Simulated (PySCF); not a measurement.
# How long does PBE0 take for WH4O4?

WH4O4 has 9 atoms, and is taken here with a charge of +2 and with spin multiplicity 1. A run at the PBE0 level (108 basis functions) finished in 6.3 s in PySCF, on 2 threads of an Arm Neoverse V1, building on an earlier run. Every run below took under a minute.

Neighbour distances: W–O 1.67 to 2.07 Å, O–H 0.99 Å. Single points with forces, computed with PySCF 2.14.0. Settings: W def2-SVP with ECP60, O def2-SVP, H def2-SVP (108 functions); density fitting; started from an earlier run. Each one ran with 2 threads of an Arm Neoverse V1.
- PBE: 7.7 s; energy −369.30119 hartree, HOMO–LUMO gap 4.32 eV
- revPBE: 7.7 s; energy −369.54947 hartree, HOMO–LUMO gap 4.33 eV
- M06-L: 10 s; energy −369.55679 hartree, HOMO–LUMO gap 4.76 eV
- PBE0: 6.3 s; energy −369.20785 hartree, HOMO–LUMO gap 6.82 eV

No ratio to PBE is drawn for M06-L or PBE0, because of a start from an earlier run.

The PBE0 run was launched with `OMP_NUM_THREADS=2 python run.py`.

Each time is the wall time of a single run on a shared host, where other jobs can slow it. The results hold for the settings shown, and need not be converged.
